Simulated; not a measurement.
# How long does CCSD(T) take for C4H2FN?

C4H2FN (SMILES C#CC(F)C#N) has 8 atoms, and is taken here as neutral and with spin multiplicity 1. A run at the CCSD(T)/def2-SVP level (94 basis functions) needed 6.9 s, on 2 threads of an Intel Xeon at 2.7 GHz. Every run below took under ten seconds.

Neighbour distances: C–F 1.38 Å, C–N 1.16 Å, C–C 1.21 to 1.48 Å, C–H 1.07 to 1.11 Å. Single points, run with an electronic-structure code. Hardware for each run: 2 threads of an Intel Xeon at 2.7 GHz.

| Method | Basis | Energy (hartree) | Correlation energy (hartree) | Wall time | Notes |
| --- | --- | --- | --- | --- | --- |
| MP2 | def2-TZVPP (214 functions) | −307.58385 | −1.04112 | 5.1 s | 6 frozen orbitals |
| CCSD(T) | def2-SVP (94 functions) | −307.07594 | −0.89662 | 6.9 s | 6 frozen orbitals |

No cost ratio is given, since the runs differ in settings.

Another geometry was used too. Neighbour distances: C–F 1.38 Å, C–N 1.14 Å, C–C 1.20 to 1.46 Å, C–H 1.05 to 1.10 Å. Single point, computed with an electronic-structure code. Settings: def2-SVP (94 functions); no search from other starts. r²SCAN-D4 took 1.3 s on 2 threads of an Intel Xeon at 2.7 GHz. Result: energy −307.69802 hartree.

The CCSD(T)/def2-SVP run was launched with `dft run input.yaml --threads 2 --pin off --max-ram 4350MiB --events-out events.jsonl --progress --plain --runs-dir runs`.

Each time is the wall time of a single run on a shared host, where other jobs can slow it. The program was a development build of December 2026, and later builds may differ in speed. Unless noted, its times include a search for a lower state from other starts. Results belong to these settings; their convergence is not shown here.
